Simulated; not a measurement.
# Timings for Si21H30: PBE, PBE0 and more

Si21H30 has 51 atoms, and is taken here with a charge of −1 and with spin multiplicity 2. A run at the PBE0-D4/def2-SVP level (528 basis functions) finished in 18 s, on one NVIDIA H100 GPU and 2 threads of an AMD EPYC 7R13 (Zen 3).

Neighbour distances: Si–Si 2.34 to 2.41 Å, Si–H 1.49 to 1.51 Å. Single points, computed with an electronic-structure code. Settings: def2-SVP (528 functions); unrestricted; no search from other starts; density fitting. Each run used one NVIDIA H100 GPU and 2 threads of an AMD EPYC 7R13 (Zen 3).

| Method | Energy (hartree) | Wall time | Notes |
| --- | --- | --- | --- |
| PBE-D4 | −6092.65699 | 8.0 s | started from an earlier run |
| r²SCAN-D4 | −6095.21958 | 15 s | started from an earlier run |
| HF | −6083.17054 | 12 s | started from an earlier run |
| PBE0-D4 | −6093.27847 | 18 s |  |
| r²SCAN0-D4 | −6095.14961 | 19 s | started from an earlier run |
| ωB97X-V | −6094.73775 | 55 s | started from an earlier run |

No ratio to PBE-D4 is drawn for the higher levels, because of different settings or a start from an earlier run. The highest filled level lies above zero in at least one run, where the extra charge is then held only by the finite basis.

The PBE0-D4 run was launched with `dft run in.yaml --threads 2 --pin off --events-out ev --progress --plain --max-ram 20480MiB --backend cuda --devices 0, --max-vram 18GiB`.

Each time is the wall time of a single run on a shared host, where other jobs can slow it. Other jobs may have used the GPU too. The times of the program are those of a development build of December 2026. Results belong to these settings; their convergence is not shown here.
